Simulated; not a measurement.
# C2H3SbSi: results and run times by method

C2H3SbSi (SMILES C#[C][Sb]=[SiH2]) has 7 atoms, and is taken here as neutral and with spin multiplicity 1. A run at the r²SCAN-D4/def2-SVP level (87 basis functions) needed 2.5 s, on 1 thread of an Intel Xeon Platinum 8259CL (Cascade Lake).

Neighbour distances include: Si–Sb 2.40 Å, C–Sb 2.07 Å, C–C 1.20 Å, Si–H 1.46 Å. Single points, computed with an electronic-structure code. Hardware for each run: 1 thread of an Intel Xeon Platinum 8259CL (Cascade Lake).

| Method | Basis | Energy (hartree) | HOMO–LUMO gap (eV) | Wall time | Notes |
| --- | --- | --- | --- | --- | --- |
| r²SCAN-D4 | def2-SVP (87 functions) | −607.51700 | 2.37 | 2.5 s | no search from other starts; core potential |
| HF | STO-3G (49 functions) | −6613.39292 | – | 0.80 s |  |

No cost ratio is given, since the runs differ in settings.

The r²SCAN-D4/def2-SVP run was launched with `dft run input.yaml --threads 1 --pin off --max-ram 2610MiB --events-out events.jsonl --progress --plain --runs-dir runs`.

Times are wall-clock times, each measured once on a shared host, where other jobs can slow it. The times of the program are those of a development build of December 2026. Unless noted, its times include a search for a lower state from other starts. The results hold for the settings shown, and need not be converged.
